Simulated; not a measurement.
# What HF and r²SCAN cost for Sn2SiH3

Sn2SiH3 (SMILES [H].[SnH][Si][SnH]) has 6 atoms, and is taken here as neutral and with spin multiplicity 2. A run at the r²SCAN-D4/def2-SVP level (85 basis functions) finished in 6.6 s, on 1 thread of an Intel Xeon Platinum 8259CL (Cascade Lake). Every run below took under a minute.

Neighbour distances: Sn–Si 2.63 Å, Sn–H 1.85 Å. No bond of normal length joins Sn2SiH2 and H, which come within 2.26 Å. Single points, computed with an electronic-structure code. Settings: unrestricted. Hardware for each run: 1 thread of an Intel Xeon Platinum 8259CL (Cascade Lake).
- r²SCAN-D4 (def2-SVP, 85 functions; no search from other starts; core potential): 6.6 s; energy −719.83481 hartree
- HF (STO-3G, 66 functions): 20 s; energy −12213.73603 hartree

No ratio is drawn from the two times, since the runs differ in settings.

The r²SCAN-D4/def2-SVP run was launched with `dft run input.yaml --threads 1 --pin off --max-ram 2610MiB --events-out events.jsonl --progress --plain --runs-dir runs`.

Times are wall-clock times, each measured once on a host shared with other jobs, which makes it rough. The times of the program are those of a development build of December 2026. Unless noted, its times include a search for a lower state from other starts. The results hold for the settings shown, and need not be converged.
